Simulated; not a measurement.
# C3H3N: results and run times by method

C3H3N has 7 atoms, and is taken here with a charge of +1 and with spin multiplicity 2. A run at the CCSD(T)/def2-TZVPP level (166 basis functions) finished in 84 s, on 2 threads of an Arm Neoverse V2. Every run below took under five minutes.

Neighbour distances: C–N 1.22 to 1.75 Å, C–C 1.35 to 1.59 Å, C–H 1.08 Å. Single points, run with an electronic-structure code. Settings: unrestricted. Each run used 2 threads of an Arm Neoverse V2.

| Method | Basis | Energy (hartree) | Correlation energy (hartree) | Wall time | Notes |
| --- | --- | --- | --- | --- | --- |
| PBE-D4 | def2-TZVPP (166 functions) | −170.23007 | – | 2.3 s |  |
| r²SCAN-D4 | def2-TZVPP (166 functions) | −170.34233 | – | 5.5 s |  |
| HF | def2-SVPD (104 functions) | −169.21140 | – | 2.7 s | no search from other starts; also forces |
| B3LYP-D4 | def2-TZVPP (166 functions) | −170.43891 | – | 3.2 s |  |
| PBE0-D4 | def2-TZVPP (166 functions) | −170.23415 | – | 3.0 s |  |
| ωB97M-V | def2-TZVPP (166 functions) | −170.36933 | – | 9.5 s |  |
| B2PLYP | def2-TZVPP (166 functions) | −170.28923 | – | 4.9 s | 4 frozen orbitals |
| MP2 | def2-QZVPP (318 functions) | −170.04965 | −0.63846 | 16 s | 4 frozen orbitals |
| CCSD(T) | def2-TZVPP (166 functions) | −170.07167 | −0.66782 | 84 s | 4 frozen orbitals |

No ratio to PBE-D4/def2-TZVPP is drawn for the higher levels, because of different settings or searches for a lower state. ⟨S²⟩ of the unrestricted determinant reaches 0.98, against 0.75 for a pure spin state.

The CCSD(T)/def2-TZVPP run was launched with `dft run in.yaml --threads 2 --pin off --events-out ev --progress --plain --max-ram 4352MiB`.

Times are wall-clock times, each measured once on a shared host, where other jobs can slow it. The times of the program are those of a development build of December 2026. Unless noted, its times include a search for a lower state from other starts. Results belong to these settings; their convergence is not shown here.
